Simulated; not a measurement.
# How long does r²SCAN take for MnIr3?

The system is a crystal of composition MnIr3. A run at the r²SCAN level (4 atoms, 12×12×12 k mesh) needed 11 s, on 1 thread of an Intel Xeon 6975P-C (Granite Rapids).

Cell: 4 atoms, space group Fm-3m, edges of 4.354 Å, angles of 60°, 14.59 Å³ per atom. Single points with forces and stress, computed with an electronic-structure code. Settings: a 12×12×12 k mesh; no spin polarisation. Each run used 1 thread of an Intel Xeon 6975P-C (Granite Rapids).

| Method | Basis | Gap (eV) | Pressure (GPa) | Wall time |
| --- | --- | --- | --- | --- |
| PBE | PAW, 420 eV | none | −8.9 | 3.8 s |
| r²SCAN | PAW, 500 eV | none | −15.2 | 11 s |

No cost ratio is given, since the runs differ in settings.

The r²SCAN run was launched with `dft run input.yaml --threads 1 --pin off --max-ram 2560MiB --backend cpu --events-out ev --progress --plain --runs-dir out`.

Each time is the wall time of a single run on a shared host, where other jobs can slow it. The program was a development build of December 2026, and later builds may differ in speed. The results hold for the settings shown, and need not be converged.
